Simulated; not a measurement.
# How long does r²SCAN take for C3H10OTi?

C3H10OTi has 15 atoms, and is taken here as neutral and with spin multiplicity 1. A run at the r²SCAN-D4/def2-SVP level (137 basis functions) finished in 3.3 s, on 2 threads of an Arm Neoverse V2. Every run below took under ten seconds.

Neighbour distances include: Ti–O 1.71 Å, Ti–C 2.09 to 2.94 Å, C–C 1.53 Å, Ti–H 1.64 Å. Single points, run with an electronic-structure code. Each run used 2 threads of an Arm Neoverse V2.

| Method | Basis | Energy (hartree) | HOMO–LUMO gap (eV) | Wall time | Notes |
| --- | --- | --- | --- | --- | --- |
| r²SCAN-D4 | def2-SVP (137 functions) | −1044.64072 | 3.59 | 3.3 s | no search from other starts |
| HF | STO-3G (48 functions) | −1031.77718 | – | 0.30 s |  |

No ratio is drawn from the two times, since the runs differ in settings.

The r²SCAN-D4/def2-SVP run was launched with `dft run input.yaml --threads 2 --pin off --max-ram 6090MiB --events-out events.jsonl --progress --plain --runs-dir runs`.

Times are wall-clock times, each measured once on a shared host, where other jobs can slow it. The times of the program are those of a development build of December 2026. Unless noted, its times include a search for a lower state from other starts. The results hold for the settings shown, and need not be converged.
